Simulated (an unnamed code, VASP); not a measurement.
# Hg2Cd6Te8 at 2 levels of theory: results, times and hardware

The system is an interface cell of composition Hg2Cd6Te8. A run at the HSE06+SOC level (16 atoms, 4×3×1 k mesh) finished in 89 s in the unnamed code, on one NVIDIA GB300 GPU and 8 threads of an Arm Neoverse V2.

Cell: 16 atoms, edges of 4.603, 6.510 and 18.317 Å, angles of 90°. Single point with forces, populations and analysis of states, run with the unnamed code. Settings: plane waves to 420 eV with PAW; a 4×3×1 k mesh; noncollinear spin. HSE06+SOC took 89 s on one NVIDIA GB300 GPU and 8 threads of an Arm Neoverse V2. Result: gap 0.79 eV, largest force 0.088 eV/Å.

The cell is the same as above. Single point with forces and stress, computed with VASP 6.6.1. Settings: plane waves to 400 eV with PAW (Cd, Hg, Te); a 6×4×2 k mesh; no spin polarisation; PBEsol. Result: gap 0.16 eV, largest force 0.006 eV/Å.

The HSE06+SOC run was launched with `dft run in.yaml --threads 8 --pin off --max-ram 118750MiB --runs-dir r --events-out ev --progress --plain --backend cuda --devices 0,`.

Times are wall-clock times, each measured once on a host shared with other jobs, which makes it rough. Other jobs may have used the GPU too. The unnamed code was a development build of December 2026, and later builds may differ in speed. With spin, its times can include a search for a lower state. Gaps lie between the cell's highest filled and lowest empty level on the k mesh. The results hold for the settings shown, and need not be converged.
